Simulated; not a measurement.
# Timings for IrHg3N2: PBE and r²SCAN

The system is a crystal of composition IrHg3N2. A run at the r²SCAN level (6 atoms, 6×6×10 k mesh) took 72 s, on 1 thread of an Arm Neoverse V1.

Cell: 6 atoms, space group Cmmm, edges of 7.435, 7.435 and 3.063 Å, angles of 90°, 90° and 127.7°, 22.34 Å³ per atom. Single points with forces and stress, computed with an electronic-structure code. Settings: a 6×6×10 k mesh; no spin polarisation. Each run used 1 thread of an Arm Neoverse V1.

| Method | Basis | Gap (eV) | Pressure (GPa) | Largest force (eV/Å) | Wall time | Notes |
| --- | --- | --- | --- | --- | --- | --- |
| PBE | PAW, 420 eV | none | 0.0 | 0.003 | 2.8 min | also bands on a path, DOS, Bader charges, populations and fields on a grid |
| r²SCAN | PAW, 500 eV | none | −2.4 | 0.049 | 72 s |  |

No cost ratio is given, since the runs differ in settings.

The r²SCAN run was launched with `dft run input.yaml --threads 1 --pin off --max-ram 2560MiB --backend cpu --events-out ev --progress --plain --runs-dir out`.

Each time is the wall time of a single run on a shared host, where other jobs can slow it. The program was a development build of December 2026, and later builds may differ in speed. The results hold for the settings shown, and need not be converged.
